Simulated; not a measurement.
The cost of calculations on HfSi9H13OCl3

HfSi9H13OCl3 has 27 atoms, and is taken here as neutral and with spin multiplicity 1. A run at the CCSD(T)/def2-SVP level (266 basis functions) finished in 13 s, on one NVIDIA H100 GPU and 11 threads of an AMD EPYC 7R13 (Zen 3). Every run below took under a minute.

Neighbour distances include: Hf–Cl 2.35 Å, Hf–O 1.90 Å, Si–Si 2.35 to 2.38 Å, Si–O 1.69 Å. Single points, computed with an electronic-structure code. Settings: core potential. Each one ran with one NVIDIA H100 GPU and 11 threads of an AMD EPYC 7R13 (Zen 3).

Method     Basis                     Energy (hartree)  Dipole (D)  Wall time  Notes
LDA        def2-TZVPP                −4102.13280       2.74        8.2 s      also forces
PBE-D4     def2-TZVPP                −4115.78550       2.60        7.4 s      also forces
B97M-V     def2-TZVPP                −4116.69578       2.34        12 s       also forces
r²SCAN-D4  def2-TZVPP                −4117.39269       2.60        11 s       also forces
B3LYP-D4   def2-TZVPP                −4118.01416       2.53        12 s       also forces
PBE0-D4    def2-TZVPP                −4116.11919       2.57        10 s       also forces
ωB97M-V    def2-TZVPP                −4117.32496       2.45        18 s       also forces
PBE-QIDH   def2-TZVPP                −4114.95986       –           16 s
MP2        def2-TZVPP                −4111.58946       –           8.3 s
CCSD(T)    def2-SVP (266 functions)  −4109.79436       –           13 s

No ratio to PBE-D4/def2-TZVPP is drawn for the higher levels, because of different settings or a GPU on a shared host.

Each time is the wall time of a single run on a shared host, where other jobs can slow it. Other jobs may have used the GPU too. The program was a development build of December 2026, and later builds may differ in speed. Unless noted, its times include a search for a lower state from other starts. The results hold for the settings shown, and need not be converged.
